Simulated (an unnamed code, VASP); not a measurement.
# What PBEsol and HSE06 cost for Ga6As2P4

The system is an interface cell of composition Ga6As2P4. A run at the HSE06 level (12 atoms, 4×3×1 k mesh) took 41 min in VASP, with 1 MPI rank on an AMD EPYC (Zen 5).

Cell: 12 atoms, edges of 4.002, 5.660 and 11.546 Å, angles of 90°. Single points with forces and stress, run with VASP 6.6.1. Settings: plane waves to 400 eV with PAW (As, Ga_d, P); no spin polarisation.
- PBEsol (6×4×2 mesh): 4.9 min with 1 MPI rank on an Intel Xeon; gap 0.78 eV, largest force 0.017 eV/Å
- HSE06 (4×3×1 mesh; PRECFOCK = Fast): 41 min with 1 MPI rank on an AMD EPYC (Zen 5); gap 1.80 eV, largest force 0.044 eV/Å

No cost ratio is given, since the runs differ in hardware and settings. The time of HSE06 includes a first step with PBE, which took 68 s.

The cell is the same as above. Single point with forces, populations and analysis of states, run with the unnamed code. Settings: plane waves to 420 eV with PAW; a 4×3×1 k mesh; no spin polarisation. HSE06 result: gap 1.81 eV, largest force 0.045 eV/Å.

Each step of the HSE06 (VASP) run was launched with `mpirun -np 1 vasp_std > vasp.out`.

Times are wall-clock times, each measured once on a host shared with other jobs, which makes it rough. Gaps lie between the cell's highest filled and lowest empty level on the k mesh. Results belong to these settings; their convergence is not shown here.
